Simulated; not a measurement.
# C7H13CuO2S: results and run times by method

C7H13CuO2S has 24 atoms, and is taken here with a charge of +1 and with spin multiplicity 2. A run at the PBE0-D4/def2-TZVP level (439 basis functions) finished in 8.0 s, on one NVIDIA H100 GPU and 2 threads of an AMD EPYC 7R13 (Zen 3). Every run below took under ten seconds.

Neighbour distances include: Cu–S 2.15 Å, Cu–O 1.96 Å, C–S 1.83 Å, C–O 1.28 Å. Single points, computed with an electronic-structure code. Settings: def2-TZVP (439 functions); unrestricted; no search from other starts; density fitting. Hardware for each run: one NVIDIA H100 GPU and 2 threads of an AMD EPYC 7R13 (Zen 3).

| Method | Energy (hartree) | Wall time | Notes |
| --- | --- | --- | --- |
| PBE-D4 | −2462.81686 | 7.0 s | started from an earlier run |
| BHLYP-D4 | −2463.42109 | 6.0 s | started from an earlier run |
| PBE0-D4 | −2462.85699 | 8.0 s |  |

No ratio to PBE-D4 is drawn for BHLYP-D4 or PBE0-D4, because of different settings or a start from an earlier run.

The PBE0-D4 run was launched with `dft run in.yaml --threads 2 --pin off --events-out ev --progress --plain --max-ram 32768MiB --backend cuda --devices 0, --max-vram 18GiB`.

Each time is the wall time of a single run on a host shared with other jobs, which makes it rough. Other jobs may have used the GPU too. The times of the program are those of a development build of December 2026. Results belong to these settings; their convergence is not shown here.
